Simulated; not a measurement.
The cost of calculations on C5F3O5SiW

C5F3O5SiW has 15 atoms, and is taken here as neutral and with spin multiplicity 2. A run at the PBE0-D4/def2-SVP level (232 basis functions) needed 66 s, on 4 threads of an Intel Xeon at 2.5 GHz. Every run below took under five minutes.

Neighbour distances: W–Si 2.57 Å, W–C 2.02 to 2.05 Å, Si–F 1.64 to 1.65 Å, C–O 1.16 Å. Single points, run with an electronic-structure code. Settings: def2-SVP (232 functions); unrestricted; no search from other starts; core potential. Each one ran with 4 threads of an Intel Xeon at 2.5 GHz.

Method     Energy (hartree)  Wall time  Notes
PBE-D4     −1221.34416       32 s       started from an earlier run
r²SCAN-D4  −1221.89592       1.7 min    started from an earlier run
PBE0-D4    −1221.26160       66 s

No ratio to PBE-D4 is drawn for r²SCAN-D4 or PBE0-D4, because of different settings or a start from an earlier run.

The PBE0-D4 run was launched with:
    dft run in.yaml --threads 4 --pin off --events-out ev --progress --plain --max-ram 9574MiB

Each time is the wall time of a single run on a host shared with other jobs, which makes it rough. The program was a development build of December 2026, and later builds may differ in speed. Results belong to these settings; their convergence is not shown here.
